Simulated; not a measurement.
# How long does CCSD(T) take for C3H5ClGeN2?

C3H5ClGeN2 (SMILES Clc1nc[c]([GeH3])[nH]1) has 12 atoms, and is taken here as neutral and with spin multiplicity 1. A run at the CCSD(T)/def2-SVP level (145 basis functions) needed 1.7 min, on 2 threads of an Intel Xeon at 2.5 GHz (Skylake/Cascade Lake). Every run below took under five minutes.

Neighbour distances include: Ge–C 1.94 Å, C–Cl 1.72 Å, C–N 1.30 to 1.39 Å, C–C 1.38 Å. Single points, computed with an electronic-structure code. Hardware for each run: 2 threads of an Intel Xeon at 2.5 GHz (Skylake/Cascade Lake).

| Method | Basis | Energy (hartree) | Correlation energy (hartree) | Wall time | Notes |
| --- | --- | --- | --- | --- | --- |
| MP2 | def2-TZVPP (315 functions) | −2761.67728 | −1.32353 | 49 s | 19 frozen orbitals |
| CCSD(T) | def2-SVP (145 functions) | −2760.83755 | −1.15996 | 1.7 min | 19 frozen orbitals |

No cost ratio is given, since the runs differ in settings.

Another geometry was used too. Neighbour distances include: Ge–C 1.93 Å, C–Cl 1.69 Å, C–N 1.30 to 1.38 Å, C–C 1.37 Å. Single point, run with an electronic-structure code. Settings: def2-SVP (145 functions); no search from other starts. r²SCAN-D4 took 7.8 s on 2 threads of an Intel Xeon at 2.5 GHz (Skylake/Cascade Lake). Result: energy −2763.28923 hartree, HOMO–LUMO gap 5.18 eV.

The CCSD(T)/def2-SVP run was launched with `dft run input.yaml --threads 2 --pin off --max-ram 5220MiB --events-out events.jsonl --progress --plain --runs-dir runs`.

Each time is the wall time of a single run on a host shared with other jobs, which makes it rough. The program was a development build of December 2026, and later builds may differ in speed. Unless noted, its times include a search for a lower state from other starts. The results hold for the settings shown, and need not be converged.
